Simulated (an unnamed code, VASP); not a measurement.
# Timings for K3LuS3: PBEsol and r²SCAN

The system is a crystal of composition K3LuS3. A relaxation of cell and atoms at the r²SCAN+rVV10 level (7 atoms, 4×4×4 k mesh) took 36 s in the unnamed code, on 4 threads of an Arm Neoverse V1.

Starting cell: 7 atoms, space group Pm-3m, edges of 6.378 Å, angles of 90°, 37.06 Å³ per atom. Relaxation of cell and atoms, run with the unnamed code. Settings: plane waves to 500 eV with PAW; a 4×4×4 k mesh; no spin polarisation. r²SCAN+rVV10 took 36 s on 4 threads of an Arm Neoverse V1. Result: relaxed volume 37.78 Å³/atom, no gap.

The cell is the same as at the start above. Single point, computed with VASP 6.6.1. Settings: plane waves to 600 eV with PAW (K_sv, Lu, S); a 4×4×4 k mesh; no spin polarisation; PBEsol. Result: no gap, pressure 0.1 GPa.

The r²SCAN+rVV10 run was launched with `dft run input.yaml --threads 4 --pin off --max-ram 4608MiB --backend cpu --events-out ev --progress --plain --runs-dir out`.

Each time is the wall time of a single run on a shared host, where other jobs can slow it. The times of the unnamed code are those of a development build of December 2026. Results belong to these settings; their convergence is not shown here.
